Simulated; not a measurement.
# C2H5Br4NW: results and run times by method

C2H5Br4NW has 13 atoms, and is taken here with a charge of +1 and with spin multiplicity 2. A run at the PBE0-D4/def2-TZVP level (355 basis functions) needed 17 s, on one NVIDIA H100 GPU and 2 threads of an AMD EPYC 7R13 (Zen 3). Every run below took under a minute.

Neighbour distances include: W–Br 2.48 to 2.49 Å, W–N 1.71 Å, C–N 1.42 Å, C–C 1.53 Å. Single points, computed with an electronic-structure code. Settings: def2-TZVP (355 functions); unrestricted; no search from other starts; core potential. Each run used one NVIDIA H100 GPU and 2 threads of an AMD EPYC 7R13 (Zen 3).

| Method | Energy (hartree) | Wall time | Notes |
| --- | --- | --- | --- |
| PBE-D4 | −10496.02032 | 21 s | started from an earlier run |
| r²SCAN-D4 | −10497.57067 | 21 s | started from an earlier run |
| PBE0-D4 | −10496.29866 | 17 s |  |

No ratio to PBE-D4 is drawn for r²SCAN-D4 or PBE0-D4, because of different settings or a start from an earlier run.

The PBE0-D4 run was launched with `dft run in.yaml --threads 2 --pin off --events-out ev --progress --plain --max-ram 32768MiB --backend cuda --devices 0, --max-vram 18GiB`.

Each time is the wall time of a single run on a shared host, where other jobs can slow it. Other jobs may have used the GPU too. The program was a development build of December 2026, and later builds may differ in speed. Results belong to these settings; their convergence is not shown here.
